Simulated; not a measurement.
BSiN2H7: results and run times by method

BSiN2H7 (SMILES NB[SiH2]N) has 11 atoms, and is taken here as neutral and with spin multiplicity 1. A run at the CCSD(T)/def2-TZVPP level (233 basis functions) finished in 5.9 min, on 2 threads of an Arm Neoverse V2. Every run below took under ten minutes.

Neighbour distances include: Si–N 1.74 Å, B–Si 2.02 Å, B–N 1.39 Å, Si–H 1.49 to 1.50 Å. Single points, computed with an electronic-structure code. Hardware for each run: 2 threads of an Arm Neoverse V2.

Method        Basis                       Energy (hartree)  Correlation energy (hartree)  HOMO–LUMO gap (eV)  Dipole (D)  Wall time  Notes
LDA           def2-TZVPP (233 functions)  −425.78836        –                             3.71                –           1.4 s
BLYP-D4       def2-TZVPP (233 functions)  −428.13254        –                             3.88                –           2.5 s
B97M-V        def2-TZVPP (233 functions)  −428.09570        –                             4.37                –           12 s
r²SCAN-D4     def2-TZVPP (233 functions)  −428.07069        –                             4.37                2.28        5.5 s      also forces
CAM-B3LYP-D4  def2-TZVPP (233 functions)  −428.12513        –                             8.50                –           3.5 s
HSE06-D4      def2-TZVPP (233 functions)  −427.87874        –                             5.27                –           3.1 s
PBE0-D4       def2-TZVPP (233 functions)  −427.89384        –                             6.05                –           2.9 s
PBE-QIDH      def2-TZVPP (233 functions)  −427.78442        –                             –                   –           6.0 s      8 frozen orbitals
MP2           def2-QZVPP (451 functions)  −427.43863        −0.70506                      –                   –           22 s       8 frozen orbitals
RPA@PBE       def2-TZVPP (233 functions)  −427.79762        −1.12629                      –                   –           6.5 s      8 frozen orbitals
CCSD(T)       def2-TZVPP (233 functions)  −427.44676        −0.72931                      –                   –           5.9 min    8 frozen orbitals

With matching settings and hardware, PBE-QIDH/def2-TZVPP took about 4.1 times as long as LDA/def2-TZVPP, RPA@PBE/def2-TZVPP about 4.5 times and CCSD(T)/def2-TZVPP about 240 times. No ratio to LDA/def2-TZVPP is drawn for r²SCAN-D4/def2-TZVPP or MP2/def2-QZVPP, since the runs differ in settings.

The CCSD(T)/def2-TZVPP run was launched with:
    dft run in.yaml --threads 2 --pin off --events-out ev --progress --plain --max-ram 4352MiB

Each time is the wall time of a single run on a shared host, where other jobs can slow it. The program was a development build of December 2026, and later builds may differ in speed. Unless noted, its times include a search for a lower state from other starts. The results hold for the settings shown, and need not be converged.
